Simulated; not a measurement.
# Timings for GeH2Cl: PBE, CCSDT(Q) and more

GeH2Cl has 4 atoms, and is taken here as neutral and with spin multiplicity 4, which need not be its ground state. A run at the CCSDT(Q)/cc-pVTZ level (105 basis functions) took 17 s, on one NVIDIA H100 GPU and 2 threads of an AMD EPYC 7R13 (Zen 3). Every run below took under a minute.

Neighbour distances: Ge–Cl 2.21 Å. No bond of normal length joins GeCl, H and H, which come within 0.81 Å. Single points, run with an electronic-structure code. Settings: cc-pVTZ (105 functions); unrestricted.

| Method | Energy (hartree) | Correlation energy (hartree) | Dipole (D) | Wall time | Hardware | Notes |
| --- | --- | --- | --- | --- | --- | --- |
| PBE | −2537.81517 | – | – | 1.4 s | 1 × NVIDIA H100 + 2 threads, AMD EPYC 7R13 (Zen 3) |  |
| r²SCAN | −2538.28475 | – | 2.33 | 1.5 s | 1 × NVIDIA H100 + 2 threads, AMD EPYC 7R13 (Zen 3) | also forces |
| HF | −2535.97991 | – | – | 1.8 s | 1 thread, AMD EPYC 7R13 (Zen 3) |  |
| B3LYP | −2538.38189 | – | – | 1.5 s | 1 × NVIDIA H100 + 2 threads, AMD EPYC 7R13 (Zen 3) |  |
| PBE0 | −2537.90715 | – | 2.26 | 1.5 s | 1 × NVIDIA H100 + 2 threads, AMD EPYC 7R13 (Zen 3) | also forces |
| r²SCAN0 | −2538.26385 | – | – | 1.5 s | 1 × NVIDIA H100 + 2 threads, AMD EPYC 7R13 (Zen 3) |  |
| B2PLYP | −2537.77216 | – | – | 1.4 s | 1 × NVIDIA H100 + 2 threads, AMD EPYC 7R13 (Zen 3) | 19 frozen orbitals |
| RPA@PBE | −2536.45206 | −0.51412 | – | 1.6 s | 1 × NVIDIA H100 + 2 threads, AMD EPYC 7R13 (Zen 3) | 19 frozen orbitals |
| CCSD(T) | −2536.29789 | −0.31799 | – | 4.4 s | 1 × NVIDIA H100 + 2 threads, AMD EPYC 7R13 (Zen 3) | 19 frozen orbitals; also forces |
| CCSDT(Q) | −2536.29967 | −0.31976 | – | 17 s | 1 × NVIDIA H100 + 2 threads, AMD EPYC 7R13 (Zen 3) | 19 frozen orbitals |

No ratio to PBE is drawn for the higher levels, because of different settings or searches for a lower state. CCSDT(Q) lies 1.78 millihartree below CCSD(T).

Another geometry was used too. Neighbour distances: Ge–Cl 2.20 Å. No bond of normal length joins GeCl, H and H, which come within 0.87 Å. The geometry need not be a minimum. Single points, run with an electronic-structure code. Hardware for each run: 1 thread of an Arm Neoverse V1.

| Method | Basis | Energy (hartree) | Wall time | Notes |
| --- | --- | --- | --- | --- |
| PBE | cc-pVDZ (55 functions) | −2537.72310 | 2.4 s | unrestricted |
| SC-NEVPT2(9,6) | STO-3G (29 functions) | −2507.33659 | 0.78 s | frozen core; restricted open-shell |

No ratio is drawn from the two times, since the runs differ in settings.

The CCSDT(Q)/cc-pVTZ run was launched with `dft run in.yaml --threads 2 --pin off --events-out ev --progress --plain --max-ram 16896MiB --backend cuda --devices 0, --max-vram 18GiB`.

Times are wall-clock times, each measured once on a host shared with other jobs, which makes it rough. Other jobs may have used the GPU too. The program was a development build of December 2026, and later builds may differ in speed. Unless noted, its times include a search for a lower state from other starts. Results belong to these settings; their convergence is not shown here.
